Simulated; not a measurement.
# The cost of calculations on CH3F2OV

CH3F2OV (SMILES [CH3][V](=[O])([F])[F]) has 8 atoms, and is taken here as neutral and with spin multiplicity 3, which need not be its ground state. A run at the B97M-V/cc-pVTZ-DK level (230 basis functions) took 14 s, on 4 threads of an AMD EPYC 9R05. Every run below took under a minute.

Neighbour distances: V–F 1.72 Å, V–O 1.55 Å, V–C 1.99 Å, C–H 1.09 Å. Single points, run with an electronic-structure code. Each one ran with 4 threads of an AMD EPYC 9R05.

| Method | Basis | Energy (hartree) | Dipole (D) | Wall time | Notes |
| --- | --- | --- | --- | --- | --- |
| BLYP-D3(BJ) | def2-TZVP (187 functions) | −1259.03456 | – | 5.5 s | unrestricted |
| B97M-V | cc-pVTZ-DK (230 functions) | −1264.17075 | 5.48 | 14 s | restricted open-shell; also forces |

No cost ratio is given, since the runs differ in settings.

The B97M-V/cc-pVTZ-DK run was launched with `dft run in.yaml --threads 4 --pin off --events-out ev --progress --plain --max-ram 10444MiB`.

Each time is the wall time of a single run on a host shared with other jobs, which makes it rough. The program was a development build of December 2026, and later builds may differ in speed. Unless noted, its times include a search for a lower state from other starts. The results hold for the settings shown, and need not be converged.
